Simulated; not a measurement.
# How long does r²SCANh take for C2H4OSi?

C2H4OSi has 8 atoms, and is taken here with a charge of +1 and with spin multiplicity 2. A run at the r²SCANh/6-31G* level (68 basis functions) took 2.8 s, on 2 threads of an Arm Neoverse V1. Every run below took under ten seconds.

Neighbour distances include: Si–C 1.88 to 1.90 Å, C–O 1.19 Å, C–C 1.50 Å, Si–H 1.48 Å. Single points, computed with an electronic-structure code. Settings: unrestricted. Each run used 2 threads of an Arm Neoverse V1.
- revPBE (cc-pVDZ, 80 functions; also forces): 2.8 s; energy −442.85570 hartree
- r²SCANh (6-31G*, 68 functions; no search from other starts): 2.8 s; energy −442.79946 hartree
- ωB97 (6-31G*, 68 functions; also forces): 1.6 s; energy −442.88343 hartree

No ratio to revPBE/cc-pVDZ is drawn for r²SCANh/6-31G* or ωB97/6-31G*, since the runs differ in settings.

The r²SCANh/6-31G* run was launched with `dft run in.yaml --threads 2 --pin off --events-out ev --progress --plain --max-ram 4352MiB`.

Times are wall-clock times, each measured once on a shared host, where other jobs can slow it. The program was a development build of December 2026, and later builds may differ in speed. Unless noted, its times include a search for a lower state from other starts. Results belong to these settings; their convergence is not shown here.
